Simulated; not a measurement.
How long does CCSD(T) take for C2H6OSe?

C2H6OSe (SMILES CC(O)[SeH]) has 10 atoms, and is taken here as neutral and with spin multiplicity 1. A run at the CCSD(T)/def2-TZVPP level (225 basis functions) needed 1.8 min, on 4 threads of an Arm Neoverse V2. Every run below took under five minutes.

Neighbour distances include: C–Se 1.96 Å, C–O 1.41 Å, C–C 1.51 Å, Se–H 1.47 Å. Single points, run with an electronic-structure code. Each one ran with 4 threads of an Arm Neoverse V2.

Method     Basis                       Energy (hartree)  Correlation energy (hartree)  HOMO–LUMO gap (eV)  Dipole (D)  Wall time  Notes
PBE-D4     def2-TZVPP (225 functions)  −2556.10830       –                             4.68                2.56        1.9 s      also forces
r²SCAN-D4  def2-TZVPP (225 functions)  −2556.55624       –                             5.22                2.69        3.7 s      also forces
PBE0-D4    def2-TZVPP (225 functions)  −2556.19727       –                             6.77                –           2.2 s
ωB97M-V    def2-TZVPP (225 functions)  −2556.44706       –                             10.83               2.62        8.5 s      also forces
ωB97X-V    def2-TZVPP (225 functions)  −2556.38464       –                             11.20               –           6.5 s
B2PLYP     def2-TZVPP (225 functions)  −2556.14825       –                             –                   –           3.9 s      12 frozen orbitals
MP2        def2-QZVPP (440 functions)  −2555.25461       −1.21584                      –                   –           16 s       12 frozen orbitals
CCSD(T)    def2-TZVPP (225 functions)  −2554.91860       −0.93472                      –                   –           1.8 min    12 frozen orbitals

On like hardware and at like settings, r²SCAN-D4/def2-TZVPP took about 2.0 times as long as PBE-D4/def2-TZVPP, and ωB97M-V/def2-TZVPP about 4.6 times. No ratio to PBE-D4/def2-TZVPP is drawn for the other higher levels, since the runs differ in settings.

The CCSD(T)/def2-TZVPP run was launched with:
    dft run in.yaml --threads 4 --pin off --events-out ev --progress --plain --max-ram 10444MiB

Times are wall-clock times, each measured once on a shared host, where other jobs can slow it. The times of the program are those of a development build of December 2026. Unless noted, its times include a search for a lower state from other starts. The results hold for the settings shown, and need not be converged.
